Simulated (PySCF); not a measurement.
# What ωB97X and PBE0 cost for C6H10F

C6H10F (SMILES C[CH-]C=C(F)CC) has 17 atoms, and is taken here with a charge of −1 and with spin multiplicity 1. An NMR calculation at the PBE0/pcSseg-1 level (169 basis functions) took 40 s in PySCF, on 1 thread of an Intel Xeon at 2.7 GHz. Every run below took under a minute.

Neighbour distances: C–F 1.44 Å, C–C 1.36 to 1.54 Å, C–H 1.08 to 1.10 Å. NMR calculation, run with PySCF 2.14.0 (with in-house routines). Settings: pcSseg-1 (169 functions); density fitting. PBE0 took 40 s on 1 thread of an Intel Xeon at 2.7 GHz. Result: mean C shielding 117.8 ppm, mean H shielding 29.61 ppm, HOMO–LUMO gap 3.98 eV.

The geometry is the same as above. Single point, run with PySCF 2.14.0 (with in-house routines). Settings: ma-def2-SVP (176 functions); density fitting; continuum solvent, benzonitrile. ωB97X-D3(BJ) took 25 s on 1 thread of an Intel Xeon at 2.7 GHz. Result: energy −334.43945 hartree, HOMO–LUMO gap 7.12 eV.

Each time is the wall time of a single run on a host shared with other jobs, which makes it rough. The results hold for the settings shown, and need not be converged.
